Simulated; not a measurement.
# The cost of calculations on Si12CO23

The system is a supercell of composition Si12CO23 with a charge of −2 per cell. A run at the HSE06 level (36 atoms, 1×1×1 shifted k mesh) finished in 20 s, on one NVIDIA H100 GPU and 2 threads of an AMD EPYC 7R13 (Zen 3), building on an earlier run. Every run below took under a minute.

Cell: 36 atoms, edges of 7.454, 7.454 and 10.042 Å, angles of 70.3°, 70.3° and 71.4°, 13.36 Å³ per atom. Single points with forces, run with an electronic-structure code. Settings: a 1×1×1 shifted k mesh; no spin polarisation. Each one ran with one NVIDIA H100 GPU and 2 threads of an AMD EPYC 7R13 (Zen 3).

| Method | Basis | Gap (eV) | Largest force (eV/Å) | Wall time | Notes |
| --- | --- | --- | --- | --- | --- |
| PBE | PAW (an earlier set), 550 eV | 2.15 | 0.029 | 13 s |  |
| r²SCAN | PAW (an earlier set), 500 eV | 2.52 | 0.365 | 13 s |  |
| HSE06 | PAW (an earlier set), 420 eV | 3.30 | 0.452 | 20 s | started from an earlier run; also populations and analysis of states |

No ratio to PBE is drawn for r²SCAN or HSE06, since the runs differ in settings.

Each time is the wall time of a single run on a shared host, where other jobs can slow it. Other jobs may have used the GPU too. The times of the program are those of a development build of December 2026. Gaps lie between the cell's highest filled and lowest empty level on the k mesh. The 1×1×1 mesh is coarse, and a denser one would cost more. Results belong to these settings; their convergence is not shown here.
